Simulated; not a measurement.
The cost of calculations on CCl2Li

CCl2Li (SMILES [Li][C+](Cl)Cl) has 4 atoms, and is taken here with a charge of +1 and with spin multiplicity 3, which need not be its ground state. A run at the PBE0/def2-TZVPD level (146 basis functions) finished in 14 s, on 1 thread of an Intel Xeon at 2.5 GHz (Skylake/Cascade Lake).

Neighbour distances: C–Cl 1.68 Å, Li–C 2.08 Å. Single point, computed with an electronic-structure code. Settings: def2-TZVPD (146 functions); unrestricted. PBE0 took 14 s on 1 thread of an Intel Xeon at 2.5 GHz (Skylake/Cascade Lake). Result: energy −965.34248 hartree.

Another geometry was used too. Neighbour distances: C–Cl 1.65 Å, Li–C 2.07 Å. Single point, computed with an electronic-structure code. Settings: def2-SVP (59 functions); unrestricted; no search from other starts. r²SCAN-D4 took 3.9 s on 1 thread of an Intel Xeon at 2.5 GHz (Skylake/Cascade Lake). Result: energy −965.26051 hartree.

The PBE0/def2-TZVPD run was launched with:
    dft run input.yaml --threads 1 --pin off --max-ram 2610MiB --events-out events.jsonl --progress --plain --runs-dir runs

Times are wall-clock times, each measured once on a shared host, where other jobs can slow it. The program was a development build of December 2026, and later builds may differ in speed. Unless noted, its times include a search for a lower state from other starts. Results belong to these settings; their convergence is not shown here.
